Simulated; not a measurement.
# What PBE and CCSD(T) cost for C2H2AlNa

C2H2AlNa has 6 atoms, and is taken here as neutral and with spin multiplicity 1. A run at the CCSD(T)/def2-TZVPP level (164 basis functions) finished in 87 s, on 2 threads of an Arm Neoverse V1.

Neighbour distances: Na–Al 3.55 Å, Al–C 1.83 to 1.88 Å, Na–C 2.29 Å, C–H 1.09 Å. Single points, computed with an electronic-structure code. Settings: def2-TZVPP (164 functions). Hardware for each run: 2 threads of an Arm Neoverse V1.
- PBE-D4: 5.5 s; energy −481.60554 hartree
- r²SCAN-D4: 8.0 s; energy −481.84349 hartree
- B3LYP-D4: 3.7 s; energy −481.99561 hartree
- PBE0-D4: 3.4 s; energy −481.62903 hartree, HOMO–LUMO gap 2.14 eV
- ωB97M-V: 32 s; energy −481.87241 hartree
- CCSD(T) (8 frozen orbitals): 87 s; energy −481.09306 hartree, correlation energy −0.62660 hartree

On like hardware and at like settings, r²SCAN-D4 took about 1.5 times as long as PBE-D4, ωB97M-V about 5.7 times and CCSD(T) about 16 times. The T1 diagnostic reaches 0.060, so coupled cluster is less dependable here than usual.

The CCSD(T) run was launched with `dft run in.yaml --threads 2 --pin off --events-out ev --progress --plain --max-ram 4352MiB`.

Times are wall-clock times, each measured once on a shared host, where other jobs can slow it. The program was a development build of December 2026, and later builds may differ in speed. Unless noted, its times include a search for a lower state from other starts. The results hold for the settings shown, and need not be converged.
